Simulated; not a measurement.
# Timings for Al8As8H22: PBE, PBE-QIDH and more

Al8As8H22 has 38 atoms, and is taken here with a charge of −1 and with spin multiplicity 2. A run at the PBE-QIDH/def2-SVP level (510 basis functions) needed 11 s, on one NVIDIA H100 GPU and 2 threads of an AMD EPYC 7R13 (Zen 3), building on an earlier run. Every run below took under a minute.

Neighbour distances: Al–As 2.48 to 2.56 Å, As–H 1.52 to 1.53 Å, Al–H 1.60 to 1.61 Å. Single points, computed with an electronic-structure code. Settings: def2-SVP (510 functions); unrestricted; no search from other starts; density fitting. Each one ran with one NVIDIA H100 GPU and 2 threads of an AMD EPYC 7R13 (Zen 3).

| Method | Energy (hartree) | Wall time | Notes |
| --- | --- | --- | --- |
| PBE-D4 | −19833.55922 | 7.0 s | started from an earlier run |
| PBE0-D4 | −19834.31412 | 9.6 s |  |
| PBE-QIDH | −19830.81213 | 11 s | 112 frozen orbitals; started from an earlier run |

No ratio to PBE-D4 is drawn for PBE0-D4 or PBE-QIDH, because of different settings or a start from an earlier run. The highest filled level lies above zero in at least one run, where the extra charge is then held only by the finite basis.

The PBE-QIDH run was launched with `dft run in.yaml --threads 2 --pin off --events-out ev --progress --plain --max-ram 20480MiB --backend cuda --devices 0, --max-vram 18GiB`.

Each time is the wall time of a single run on a host shared with other jobs, which makes it rough. Other jobs may have used the GPU too. The program was a development build of December 2026, and later builds may differ in speed. The results hold for the settings shown, and need not be converged.
